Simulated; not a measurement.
Timings for Na4H4S4: PBE, RPA@PBE and more

Na4H4S4 has 12 atoms, and is taken here as neutral and with spin multiplicity 1. A run at the RPA@PBE/def2-TZVP level (300 basis functions) finished in 9.5 s, on 4 threads of an AMD EPYC 9B14, building on an earlier run. Every run below took under a minute.

Neighbour distances: Na–S 2.63 Å, S–H 1.35 Å. Single points, computed with an electronic-structure code. Settings: no search from other starts. Each run used 4 threads of an AMD EPYC 9B14.

Method      Basis                      Energy (hartree)  Correlation energy (hartree)  HOMO–LUMO gap (eV)  Dipole (D)  Wall time  Notes
PBE-D4      def2-TZVP (300 functions)  −2243.55708       –                             3.59                0.02        4.0 s      started from an earlier run; also forces
B97M-V      def2-TZVP (300 functions)  −2244.14733       –                             3.89                –           16 s       started from an earlier run
r²SCAN-D4   def2-TZVP (300 functions)  −2244.48293       –                             4.28                –           7.0 s      started from an earlier run
HF          STO-3G (76 functions)      −2214.61239       –                             16.49               –           0.35 s
BHLYP-D4    def2-TZVP (300 functions)  −2244.68582       –                             6.73                –           7.5 s      started from an earlier run
PBE0-D4     def2-TZVP (300 functions)  −2243.75094       –                             5.30                –           8.0 s      started from an earlier run
r²SCAN0-D4  def2-TZVP (300 functions)  −2244.43954       –                             5.72                –           11 s       started from an earlier run
MP2         def2-TZVP (300 functions)  −2241.64522       −1.40637                      –                   –           6.5 s      24 frozen orbitals; started from an earlier run
RPA@PBE     def2-TZVP (300 functions)  −2242.43568       −2.26237                      –                   –           9.5 s      24 frozen orbitals; started from an earlier run

No ratio to PBE-D4/def2-TZVP is drawn for the higher levels, since the runs differ in settings.

The RPA@PBE/def2-TZVP run was launched with:
    dft run in.yaml --threads 4 --pin off --events-out ev --progress --plain --max-ram 4787MiB

Each time is the wall time of a single run on a host shared with other jobs, which makes it rough. The times of the program are those of a development build of December 2026. The results hold for the settings shown, and need not be converged.
